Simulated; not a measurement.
# How long does r²SCAN take for C2H8NaOSi?

C2H8NaOSi has 13 atoms, and is taken here with a charge of +1 and with spin multiplicity 1. A run at the r²SCAN-D4/def2-SVP level (115 basis functions) needed 3.0 s, on 2 threads of an Arm Neoverse V1. Every run below took under ten seconds.

Neighbour distances include: Na–Si 3.35 Å, Si–O 1.67 Å, Na–O 2.07 Å, Na–C 2.86 to 2.96 Å. Single points, run with an electronic-structure code. Each run used 2 threads of an Arm Neoverse V1.
- r²SCAN-D4 (def2-SVP, 115 functions; no search from other starts): 3.0 s; energy −607.47288 hartree
- HF (STO-3G, 41 functions): 0.20 s; energy −598.78706 hartree

No ratio is drawn from the two times, since the runs differ in settings.

The r²SCAN-D4/def2-SVP run was launched with `dft run input.yaml --threads 2 --pin off --max-ram 4350MiB --events-out events.jsonl --progress --plain --runs-dir runs`.

Times are wall-clock times, each measured once on a shared host, where other jobs can slow it. The program was a development build of December 2026, and later builds may differ in speed. Unless noted, its times include a search for a lower state from other starts. The results hold for the settings shown, and need not be converged.
